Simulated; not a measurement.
# Timings for GeP2H2: HF and r²SCAN

GeP2H2 (SMILES [P-]=[P][GeH2]) has 5 atoms, and is taken here with a charge of −1 and with spin multiplicity 2. A run at the r²SCAN-D4/def2-SVPD level (102 basis functions) took 2.2 s, on 2 threads of an Intel Xeon 6975P-C (Granite Rapids). Every run below took under ten seconds.

Neighbour distances: Ge–P 2.48 Å, P–P 1.98 Å, Ge–H 1.64 Å. Single points, run with an electronic-structure code. Settings: unrestricted. Hardware for each run: 2 threads of an Intel Xeon 6975P-C (Granite Rapids).
- r²SCAN-D4 (def2-SVPD, 102 functions; no search from other starts): 2.2 s; energy −2760.40096 hartree
- HF (STO-3G, 38 functions): 0.81 s; energy −2726.53750 hartree

No ratio is drawn from the two times, since the runs differ in settings. The highest filled level lies above zero in at least one run, where the extra charge is then held only by the finite basis. ⟨S²⟩ of the unrestricted determinant reaches 1.48, against 0.75 for a pure spin state.

The r²SCAN-D4/def2-SVPD run was launched with `dft run input.yaml --threads 2 --pin off --max-ram 4350MiB --events-out events.jsonl --progress --plain --runs-dir runs`.

Times are wall-clock times, each measured once on a shared host, where other jobs can slow it. The times of the program are those of a development build of December 2026. Unless noted, its times include a search for a lower state from other starts. Results belong to these settings; their convergence is not shown here.
